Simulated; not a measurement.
# How long does HSE06 take for Ba10Sr17Ti27O81?

The system is a periodic cell of composition Ba10Sr17Ti27O81. A run at the HSE06 level (135 atoms, 1×1×1 k mesh) needed 67 s, on one NVIDIA GB200 GPU and 8 threads of an Arm Neoverse V2.

Cell: 135 atoms, space group P1, edges of 11.759 Å, angles of 90°, 12.04 Å³ per atom. Single point with forces, populations and analysis of states, computed with an electronic-structure code. Settings: plane waves to 420 eV with PAW; a 1×1×1 k mesh; no spin polarisation. HSE06 took 67 s on one NVIDIA GB200 GPU and 8 threads of an Arm Neoverse V2. Result: gap 3.51 eV, largest force 0.041 eV/Å.

Starting cell: 135 atoms, space group P1, edges of 11.764 Å, angles of 90°, 12.06 Å³ per atom. Relaxation of the atoms and part of the cell, run with an electronic-structure code. Further output: populations. Settings: plane waves to 420 eV with PAW; a 1×1×1 shifted k mesh; no spin polarisation. PBEsol took 6.9 s on one NVIDIA GB200 GPU and 8 threads of an Arm Neoverse V2. Result: relaxed volume 12.04 Å³/atom, gap 2.73 eV.

The HSE06 run was launched with `dft run in.yaml --threads 8 --pin off --max-ram 118750MiB --runs-dir r --events-out ev --progress --plain --backend cuda --devices 0, --max-vram 170GiB`.

Times are wall-clock times, each measured once on a shared host, where other jobs can slow it. Other jobs may have used the GPU too. The times of the program are those of a development build of December 2026. Gaps are read on the k mesh, which can miss the band edges. The results hold for the settings shown, and need not be converged.
